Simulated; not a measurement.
# What r²SCAN and HSE06 cost for Ga63SiO96

The system is a supercell of composition Ga63SiO96 with a charge of −1 per cell. A run at the HSE06 level (160 atoms, 1×1×1 shifted k mesh) needed 2.0 min, on one NVIDIA GB200 GPU and 8 threads of an Arm Neoverse V2. Every run below took under five minutes.

Cell: 160 atoms, edges of 12.277, 12.189 and 11.621 Å, angles of 90°, 103.7° and 90°, 10.56 Å³ per atom. Single points with forces, populations and analysis of states, computed with an electronic-structure code. Settings: a 1×1×1 shifted k mesh; no spin polarisation; symmetry off. Each run used one NVIDIA GB200 GPU and 8 threads of an Arm Neoverse V2.

| Method | Basis | Gap (eV) | Largest force (eV/Å) | Wall time |
| --- | --- | --- | --- | --- |
| r²SCAN | PAW, 500 eV | 0.86 | 0.127 | 7.4 s |
| HSE06 | PAW, 420 eV | 0.98 | 0.184 | 2.0 min |

No ratio is drawn from the two times, since the runs differ in settings. At one k point in this cell, the results of HSE06 may be off.

The HSE06 run was launched with `dft run in.yaml --threads 8 --pin off --max-ram 118750MiB --runs-dir r --events-out ev --progress --plain --backend cuda --devices 0, --max-vram 170GiB`.

Times are wall-clock times, each measured once on a shared host, where other jobs can slow it. Other jobs may have used the GPU too. The times of the program are those of a development build of December 2026. Gaps lie between the cell's highest filled and lowest empty level on the k mesh. Results belong to these settings; their convergence is not shown here.
